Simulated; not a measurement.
# C4H4BClS: results and run times by method

C4H4BClS (SMILES SC1=CC=CB1Cl) has 11 atoms, and is taken here as neutral and with spin multiplicity 3, which need not be its ground state. A run at the CCSD(T)/def2-SVP level (126 basis functions) took 59 s, on 2 threads of an Intel Xeon Platinum 8488C (Sapphire Rapids).

Neighbour distances include: C–S 1.72 Å, B–Cl 1.78 Å, C–C 1.40 to 1.45 Å, B–C 1.54 Å. Single points, computed with an electronic-structure code. Settings: unrestricted. Each one ran with 2 threads of an Intel Xeon Platinum 8488C (Sapphire Rapids).

| Method | Basis | Energy (hartree) | Correlation energy (hartree) | Wall time | Notes |
| --- | --- | --- | --- | --- | --- |
| MP2 | def2-TZVPP (295 functions) | −1036.63985 | −1.04613 | 26 s | 15 frozen orbitals |
| CCSD(T) | def2-SVP (126 functions) | −1036.03278 | −0.92741 | 59 s | 15 frozen orbitals |

No ratio is drawn from the two times, since the runs differ in settings.

The CCSD(T)/def2-SVP run was launched with `dft run input.yaml --threads 2 --pin off --max-ram 5220MiB --events-out events.jsonl --progress --plain --runs-dir runs`.

Times are wall-clock times, each measured once on a shared host, where other jobs can slow it. The program was a development build of December 2026, and later builds may differ in speed. Unless noted, its times include a search for a lower state from other starts. Results belong to these settings; their convergence is not shown here.
